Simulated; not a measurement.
# The cost of calculations on Zr4Ir2Ge

The system is a crystal of composition Zr4Ir2Ge. A run at the r²SCAN level (7 atoms, 12×12×4 k mesh) took 58 s, on 1 thread of an Intel Xeon at 2.7 GHz.

Cell: 7 atoms, space group P-3m1, edges of 3.735, 3.735 and 12.613 Å, angles of 90°, 90° and 120°, 21.77 Å³ per atom. Single points with forces and stress, computed with an electronic-structure code. Settings: no spin polarisation. Each one ran with 1 thread of an Intel Xeon at 2.7 GHz.

| Method | Basis | k mesh | Gap (eV) | Pressure (GPa) | Largest force (eV/Å) | Wall time |
| --- | --- | --- | --- | --- | --- | --- |
| PBE | PAW, 420 eV | 6×6×2 | none | 0.0 | 0.084 | 7.0 s |
| r²SCAN | PAW, 500 eV | 12×12×4 | none | −1.2 | 0.240 | 58 s |

No cost ratio is given, since the runs differ in settings.

The r²SCAN run was launched with `dft run input.yaml --threads 1 --pin off --max-ram 2560MiB --backend cpu --events-out ev --progress --plain --runs-dir out`.

Each time is the wall time of a single run on a host shared with other jobs, which makes it rough. The times of the program are those of a development build of December 2026. The results hold for the settings shown, and need not be converged.
